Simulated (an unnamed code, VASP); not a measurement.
# The cost of calculations on BiS2

The system is a crystal of composition BiS2. A relaxation of cell and atoms at the r²SCAN+rVV10 level (6 atoms, 4×4×6 k mesh) finished in 32 min in VASP, with 1 MPI rank on an Intel Xeon.

Starting cell: 6 atoms, space group P4_2/mnm, edges of 6.162, 6.162 and 4.258 Å, angles of 90°, 26.95 Å³ per atom. Relaxation of cell and atoms, run with VASP 6.6.1. Settings: plane waves to 550 eV with PAW (Bi_d, S); a 4×4×6 k mesh; no spin polarisation. r²SCAN+rVV10 took 32 min with 1 MPI rank on an Intel Xeon. Result: relaxed volume 27.08 Å³/atom, no gap.

The time of r²SCAN+rVV10 includes a first relaxation with PBE, which took 12 min.

Starting cell: 6 atoms, space group P1, edges of 6.119, 6.124 and 4.272 Å, angles of 90.7°, 89.2° and 89.9°, 26.68 Å³ per atom. Relaxation of cell and atoms, computed with the unnamed code. Settings: plane waves to 420 eV with PAW; a 4×4×4 k mesh; no spin polarisation; PBEsol. Result: relaxed volume 24.59 Å³/atom, gap 0.96 eV.

Each step of the r²SCAN+rVV10 run was launched with `mpirun -np 1 vasp_std > vasp.out`.

Times are wall-clock times, each measured once on a shared host, where other jobs can slow it. The unnamed code was a development build of December 2026. Gaps are read on the k mesh, which can miss the band edges. The results hold for the settings shown, and need not be converged.
